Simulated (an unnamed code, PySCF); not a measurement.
# The cost of calculations on C5H6GeO2

C5H6GeO2 (SMILES C#CC(=O)C(=C)[O][GeH3]) has 14 atoms, and is taken here as neutral and with spin multiplicity 1.

Neighbour distances include: Ge–O 1.81 Å, C–O 1.22 to 1.33 Å, C–C 1.20 to 1.48 Å, Ge–H 1.50 Å. Single points, computed with the unnamed code. Each one ran with 2 threads of an Intel Xeon at 2.7 GHz.
- r²SCAN-D4 (def2-SVP, 160 functions; no search from other starts): 3.3 s; energy −2420.78420 hartree
- HF (STO-3G, 59 functions): 0.85 s; energy −2389.82289 hartree

No cost ratio is given, since the runs differ in settings.

Neighbour distances include: Ge–O 1.81 Å, C–O 1.22 to 1.33 Å, C–C 1.20 to 1.48 Å, Ge–H 1.50 Å. NMR calculation with field gradients, computed with PySCF 2.14.0 (with in-house routines). Settings: pcSseg-1 (190 functions); density fitting; PBE0. Result: mean C shielding 59.0 ppm, mean H shielding 26.55 ppm, HOMO–LUMO gap 4.52 eV.

The r²SCAN-D4/def2-SVP run was launched with `dft run input.yaml --threads 2 --pin off --max-ram 5220MiB --events-out events.jsonl --progress --plain --runs-dir runs`.

Times are wall-clock times, each measured once on a host shared with other jobs, which makes it rough. The unnamed code was a development build of December 2026, and later builds may differ in speed. Unless noted, its times include a search for a lower state from other starts. Results belong to these settings; their convergence is not shown here.
